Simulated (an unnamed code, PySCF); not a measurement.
# Timings for CH4AlFS: PBE, CCSD(T) and more

CH4AlFS (SMILES F[CH2][AlH][SH]) has 8 atoms, and is taken here as neutral and with spin multiplicity 1.

Neighbour distances at the start include: Al–S 2.19 Å, Al–C 1.98 Å, C–F 1.32 Å, S–H 1.43 Å. Geometry optimisations, run with the unnamed code.
- PBE-D4 (def2-SVP, 84 functions): 60 s on 1 thread of an Intel Xeon Platinum 8259CL (Cascade Lake); energy −780.22876 hartree, dipole 1.87 D
- PBE0 (6-31G*, 76 functions): 34 s on 1 thread of an AMD EPYC 9R14 (Zen 4); energy −780.55631 hartree, dipole 2.32 D

No cost ratio is given, since the runs differ in hardware and settings.

Another geometry was used too. Neighbour distances include: Al–S 2.19 Å, Al–C 1.99 Å, C–F 1.39 Å, S–H 1.33 Å. Single point, run with PySCF 2.14.0. Settings: 6-31G (52 functions); sfX2C; CCSD(T) (12 frozen orbitals). Result: energy −780.75950 hartree, correlation energy −0.33234 hartree.

A busy host probably lengthened the run of CCSD(T).

The CCSD(T)/6-31G run was launched with `OMP_NUM_THREADS=1 python input.py`.

Times are wall-clock times, each measured once on a host shared with other jobs, which makes it rough. The unnamed code was a development build of December 2026, and later builds may differ in speed. Unless noted, its times include a search for a lower state from other starts. The results hold for the settings shown, and need not be converged.
